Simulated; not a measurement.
# CdSiP2 at 4 levels of theory: results, times and hardware

The system is a crystal of composition CdSiP2. A run at the HSE06 level (8 atoms, 6×6×6 k mesh) needed 17 min, on one NVIDIA GB300 GPU and 8 threads of an Arm Neoverse V2.

Cell: 8 atoms, space group I-42d, edges of 6.595 Å, angles of 129.3°, 129.3° and 74.5°, 20.91 Å³ per atom. Single points with forces, bands on a path and populations, run with an electronic-structure code. Settings: a 6×6×6 k mesh; no spin polarisation.
- PBE (plane waves to 420 eV with PAW): 10 s on one NVIDIA H100 GPU and 2 threads of an AMD EPYC 7R13 (Zen 3); gap 1.35 eV, largest force 0.131 eV/Å
- r²SCAN (plane waves to 500 eV with PAW): 9.6 s on one NVIDIA GB300 GPU and 8 threads of an Arm Neoverse V2; gap 1.59 eV, largest force 0.202 eV/Å
- HSE06 (plane waves to 420 eV with PAW): 17 min on one NVIDIA GB300 GPU and 8 threads of an Arm Neoverse V2; gap 2.00 eV, largest force 0.236 eV/Å

No ratio to PBE is drawn for r²SCAN or HSE06, since the runs differ in hardware or settings. From PBE to HSE06 the gap goes from 1.35 to 2.00 eV.

Starting cell: 8 atoms, space group I-42d, edges of 6.661 Å, angles of 129.1°, 129.1° and 74.8°, 21.67 Å³ per atom. Relaxations of cell and atoms, computed with an electronic-structure code. Settings: no spin polarisation.
- PBE-D3(BJ) (plane waves to 420 eV with PAW; 8×8×8 mesh): 89 s on 4 threads of an Intel Xeon at 2.5 GHz (Skylake/Cascade Lake); relaxed volume 20.89 Å³/atom, gap 1.33 eV
- r²SCAN (plane waves to 500 eV with PAW; 6×6×6 mesh): 62 s on 2 threads of an AMD EPYC 7R13 (Zen 3); relaxed volume 21.24 Å³/atom, gap 1.61 eV

No cost ratio is given, since the runs differ in hardware and settings.

The HSE06 run was launched with `dft run in.yaml --threads 8 --pin off --max-ram 118750MiB --runs-dir r --events-out ev --progress --plain --backend cuda --devices 0,`.

Each time is the wall time of a single run on a shared host, where other jobs can slow it. Other jobs may have used the GPU too. The times of the program are those of a development build of December 2026. Gaps are read on the k mesh, which can miss the band edges. The results hold for the settings shown, and need not be converged.
